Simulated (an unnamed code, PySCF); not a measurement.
C5H7F3O at 5 levels of theory: results, times and hardware

C5H7F3O (SMILES CC1(C(F)(F)F)CCO1) has 16 atoms, and is taken here as neutral and with spin multiplicity 1. A run at the CCSD(T)/def2-SVP level (161 basis functions) took 3.9 min in the unnamed code, on 2 threads of an Intel Xeon at 2.5 GHz (Skylake/Cascade Lake).

Neighbour distances: C–F 1.34 to 1.35 Å, C–O 1.43 Å, C–C 1.52 to 1.54 Å, C–H 1.09 Å. TDDFT calculations with polarisability, run with PySCF 2.14.0 (with in-house routines). Settings: density fitting. Each one ran with 1 thread of an Arm Neoverse V1.

Method  Basis                         Lowest singlet excitation (eV)  HOMO–LUMO gap (eV)  Notes
OPBE    ANO-RCC-VDZP (161 functions)  6.09                            6.08                1 singlet and 2 triplets; Tamm–Dancoff
PBE0    def2-SVPD (248 functions)     7.37                            8.56                6 singlets and 2 triplets; also fields on a grid

Another geometry was used too. Neighbour distances: C–F 1.35 to 1.36 Å, C–O 1.45 Å, C–C 1.52 to 1.55 Å, C–H 1.11 Å. Single points, run with the unnamed code. Each one ran with 2 threads of an Intel Xeon at 2.5 GHz (Skylake/Cascade Lake).

Method   Basis                       Energy (hartree)  Correlation energy (hartree)  Wall time  Notes
MP2      def2-TZVPP (377 functions)  −568.61762        −1.80981                      52 s       9 frozen orbitals
CCSD(T)  def2-SVP (161 functions)    −567.64468        −1.51409                      3.9 min    9 frozen orbitals

No ratio is drawn from the two times, since the runs differ in settings.

Neighbour distances: C–F 1.34 to 1.35 Å, C–O 1.43 Å, C–C 1.52 to 1.54 Å, C–H 1.09 Å. Single point, run with the unnamed code. Settings: def2-SVP (161 functions); no search from other starts. r²SCAN-D4 took 7.2 s on 2 threads of an Intel Xeon at 2.5 GHz (Skylake/Cascade Lake). Result: energy −568.77616 hartree, HOMO–LUMO gap 7.49 eV.

The CCSD(T)/def2-SVP run was launched with:
    dft run input.yaml --threads 2 --pin off --max-ram 5220MiB --events-out events.jsonl --progress --plain --runs-dir runs

Each time is the wall time of a single run on a shared host, where other jobs can slow it. The unnamed code was a development build of December 2026, and later builds may differ in speed. Unless noted, its times include a search for a lower state from other starts. Results belong to these settings; their convergence is not shown here.
